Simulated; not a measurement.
# C5H12O2Sn: results and run times by method

C5H12O2Sn has 20 atoms, and is taken here with a charge of +1 and with spin multiplicity 2. A run at the PBE0-D4/def2-TZVP level (339 basis functions) needed 69 s, on 4 threads of an Intel Xeon at 2.5 GHz.

Neighbour distances include: Sn–O 2.11 Å, Sn–C 2.15 to 2.16 Å, C–O 1.23 to 1.31 Å, C–C 1.51 Å. Single points, computed with an electronic-structure code. Settings: def2-TZVP (339 functions); unrestricted; no search from other starts; core potential. Each run used 4 threads of an Intel Xeon at 2.5 GHz.
- PBE-D4 (started from an earlier run): 17 s; energy −561.95915 hartree
- PBE0-D4: 69 s; energy −561.97646 hartree
- r²SCAN0-D4 (started from an earlier run): 78 s; energy −562.17893 hartree

No ratio to PBE-D4 is drawn for PBE0-D4 or r²SCAN0-D4, because of different settings or a start from an earlier run.

The starting geometry is the same as above. Geometry optimisation, run with an electronic-structure code. Settings: def2-SVP (184 functions); unrestricted; no search from other starts; core potential. r²SCAN-D4 took 1.8 min on 4 threads of an Intel Xeon at 2.5 GHz. Result: energy −561.87404 hartree.

The PBE0-D4/def2-TZVP run was launched with `dft run in.yaml --threads 4 --pin off --events-out ev --progress --plain --max-ram 4787MiB`.

Times are wall-clock times, each measured once on a shared host, where other jobs can slow it. The program was a development build of December 2026, and later builds may differ in speed. Results belong to these settings; their convergence is not shown here.
